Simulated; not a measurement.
# C3H8O3Sn: results and run times by method

C3H8O3Sn has 15 atoms, and is taken here with a charge of +1 and with spin multiplicity 2. A run at the CCSD(T)/def2-TZVPP level took 63 s, on one NVIDIA H100 GPU and 4 threads of an AMD EPYC 7R13 (Zen 3).

Neighbour distances include: Sn–O 1.95 Å, Sn–C 2.32 Å, C–C 1.40 to 1.41 Å, O–H 0.97 Å. Single points, run with an electronic-structure code. Settings: def2-TZVPP; unrestricted; core potential.

| Method | Energy (hartree) | Wall time | Hardware | Notes |
| --- | --- | --- | --- | --- |
| LDA | −555.92090 | 4.2 s | 8 threads, Arm Neoverse V2 | also forces |
| PBE-D4 | −558.60370 | 6.5 s | 8 threads, Arm Neoverse V2 | also forces |
| B97M-V | −558.92784 | 19 s | 8 threads, Arm Neoverse V2 | also forces |
| r²SCAN-D4 | −558.89678 | 10 s | 8 threads, Arm Neoverse V2 | also forces |
| B3LYP-D4 | −559.08350 | 7.9 s | 8 threads, Arm Neoverse V2 | also forces |
| PBE0-D4 | −558.61408 | 8.2 s | 8 threads, Arm Neoverse V2 | also forces |
| ωB97M-V | −558.80963 | 22 s | 8 threads, Arm Neoverse V2 | also forces |
| B2PLYP | −558.52556 | 14 s | 8 threads, Arm Neoverse V2 |  |
| MP2 | −557.61712 | 10 s | 8 threads, Arm Neoverse V2 |  |
| CCSD(T) | −557.70259 | 63 s | 1 × NVIDIA H100 + 4 threads, AMD EPYC 7R13 (Zen 3) |  |

No ratio to PBE-D4 is drawn for the higher levels, because of different hardware or settings or searches for a lower state.

The MP2 run was launched with `dft run input.yaml --threads 8 --pin off --max-ram 18432MiB --backend cpu --events-out ev --progress --plain --runs-dir out`.

Times are wall-clock times, each measured once on a host shared with other jobs, which makes it rough. Other jobs may have used the GPU too. The program was a development build of December 2026, and later builds may differ in speed. Unless noted, its times include a search for a lower state from other starts. The results hold for the settings shown, and need not be converged.
